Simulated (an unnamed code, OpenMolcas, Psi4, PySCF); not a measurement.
# The cost of calculations on InHF2

InHF2 (SMILES [F][InH][F]) has 4 atoms, and is taken here as neutral and with spin multiplicity 1.

Neighbour distances: In–F 1.93 Å, In–H 1.68 Å. Single points, run with Psi4 1.11.

| Method | Basis | Energy (hartree) | Correlation energy (hartree) | HOMO–LUMO gap (eV) | Dipole (D) | Wall time | Hardware | Notes |
| --- | --- | --- | --- | --- | --- | --- | --- | --- |
| PBE | def2-TZVP (118 functions) | −390.37542 | – | 5.44 | 3.31 | 35 s | 1 thread, Intel Xeon Platinum 8259CL (Cascade Lake) | core potential; also forces |
| r²SCAN | def2-TZVP (118 functions) | −390.55257 | – | 6.15 | 3.45 | 36 s | 1 thread, AMD EPYC 7R43 (Zen 3) | core potential |
| HF | def2-TZVP (118 functions) | −388.80872 | – | 14.19 | 3.82 | 29 s | 1 thread, Intel Xeon Platinum 8175M (Skylake) | core potential; also forces |
| B3LYP | def2-TZVP (118 functions) | −390.63117 | – | 7.48 | 3.53 | 30 s | 1 thread, AMD EPYC 7R43 (Zen 3) | core potential; also forces |
| HSE06 | def2-TZVP (118 functions) | −390.38611 | – | 7.29 | 3.55 | 70 s | 1 thread, Intel Xeon Platinum 8259CL (Cascade Lake) | core potential; also forces |
| ωB97M-V | def2-TZVP (118 functions) | −390.46035 | – | 12.04 | 3.52 | 52 s | 1 thread, Intel Xeon Platinum 8488C (Sapphire Rapids) | core potential |
| B2PLYP | def2-TZVP (118 functions) | −390.24409 | – | – | – | 13 s | 1 thread, Intel Xeon Platinum 8488C (Sapphire Rapids) | 6 frozen orbitals; core potential |
| MP2 | def2-TZVP (118 functions) | −389.59358 | −0.78487 | – | – | 20 s | 1 thread, Intel Xeon Platinum 8175M (Skylake) | 6 frozen orbitals; core potential |
| MP3 | def2-TZVP (118 functions) | −389.57649 | −0.76777 | – | – | 29 s | 1 thread, AMD EPYC 7R43 (Zen 3) | 6 frozen orbitals; core potential |
| CCSD(T) | STO-3G (38 functions) | −5879.62124 | −0.09288 | – | – | 4.8 s | 1 thread, Intel Xeon Platinum 8488C (Sapphire Rapids) | 20 frozen orbitals |

With matching settings and hardware, B2PLYP/def2-TZVP took about 0.24 times as long as ωB97M-V/def2-TZVP. A ratio under one can come from fewer iterations or a quieter host. No ratio to ωB97M-V/def2-TZVP is drawn for MP2/def2-TZVP, MP3/def2-TZVP or CCSD(T)/STO-3G, since the runs differ in hardware or settings. A busy host probably lengthened the run of CCSD(T)/STO-3G.

Another geometry was used too. Neighbour distances: In–F 1.95 Å, In–H 1.69 Å. Single points, computed with the unnamed code. Settings: def2-TZVPP (126 functions); core potential. Hardware for each run: 1 thread of an Arm Neoverse V1.

| Method | Energy (hartree) | Correlation energy (hartree) | Notes |
| --- | --- | --- | --- |
| PBE | −390.37601 | – |  |
| r²SCAN | −390.55244 | – |  |
| HF | −388.80837 | – |  |
| ωB97M-V | −390.46031 | – |  |
| B2PLYP | −390.24525 | – | 6 frozen orbitals |
| MP2 | −389.59701 | −0.78863 | 6 frozen orbitals |
| RPA@PBE | −389.90780 | −1.15842 | 6 frozen orbitals |

Neighbour distances: In–F 1.93 Å, In–H 1.68 Å. Single points, computed with PySCF 2.14.0. Settings: def2-TZVP (118 functions); core potential. Each one ran with 1 thread of an Arm Neoverse V1.

| Method | Energy (hartree) | Correlation energy (hartree) | HOMO–LUMO gap (eV) | Dipole (D) | Notes |
| --- | --- | --- | --- | --- | --- |
| PBE | −390.37540 | – | 5.44 | 3.31 |  |
| r²SCAN | −390.55237 | – | 6.15 | 3.44 |  |
| B3LYP | −390.63115 | – | 7.48 | 3.53 |  |
| CCSD(T) | −389.61272 | −0.80400 | – | – | 6 frozen orbitals |

The geometry is the same as just above. Single points, computed with OpenMolcas 26.06. Settings: def2-TZVP (118 functions); core potential. Hardware for each run: 1 thread of an AMD EPYC 7R43 (Zen 3).

| Method | Energy (hartree) | Correlation energy (hartree) | HOMO–LUMO gap (eV) | Dipole (D) | Notes |
| --- | --- | --- | --- | --- | --- |
| PBE | −390.37540 | – | 5.44 | 3.31 | also forces |
| r²SCAN | −390.55228 | – | 6.15 | 3.44 | also forces |
| HF | −388.80872 | – | 14.19 | 3.82 | also forces |
| PBE0 | −390.36837 | – | 8.10 | 3.54 | also forces |
| B2PLYP | −390.24407 | – | – | – | 6 frozen orbitals |
| MP2 | −389.59358 | −0.78487 | – | – | 6 frozen orbitals |

On like hardware and at like settings, r²SCAN took about as long as PBE, and PBE0 about as long. No ratio to PBE is drawn for B2PLYP or MP2, since the runs differ in settings.

The CCSD(T)/def2-TZVP run was launched with `OMP_NUM_THREADS=1 python calc.py`.

Each time is the wall time of a single run on a shared host, where other jobs can slow it. The results hold for the settings shown, and need not be converged.
